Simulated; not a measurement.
# MgAl32As32: results and run times by method

The system is a supercell of composition MgAl32As32 with a charge of +2 per cell. A run at the HSE06 level (65 atoms, 1×1×1 shifted k mesh) finished in 25 s, on one NVIDIA GB200 GPU and 8 threads of an Arm Neoverse V2. Every run below took under a minute.

Cell: 65 atoms, edges of 11.348 Å, angles of 90°, 22.48 Å³ per atom. Single point with forces, populations and analysis of states, run with an electronic-structure code. Settings: plane waves to 420 eV with PAW; a 1×1×1 shifted k mesh; no spin polarisation; symmetry off. HSE06 took 25 s on one NVIDIA GB200 GPU and 8 threads of an Arm Neoverse V2. Result: gap 2.49 eV, largest force 0.108 eV/Å.

Starting cell: 65 atoms, edges of 11.348 Å, angles of 90°, 22.48 Å³ per atom. Its atoms' positions may differ from those above. Relaxation of the atoms, computed with an electronic-structure code. Further output: populations. Settings: plane waves to 420 eV with PAW; a 1×1×1 shifted k mesh; no spin polarisation; symmetry off. PBEsol took 4.6 s on one NVIDIA GB200 GPU and 8 threads of an Arm Neoverse V2. Result: gap 1.68 eV.

The HSE06 run was launched with `dft run in.yaml --threads 8 --pin off --max-ram 118750MiB --runs-dir r --events-out ev --progress --plain --backend cuda --devices 0, --max-vram 170GiB`.

Times are wall-clock times, each measured once on a host shared with other jobs, which makes it rough. Other jobs may have used the GPU too. The times of the program are those of a development build of December 2026. Gaps lie between the cell's highest filled and lowest empty level on the k mesh. The results hold for the settings shown, and need not be converged.
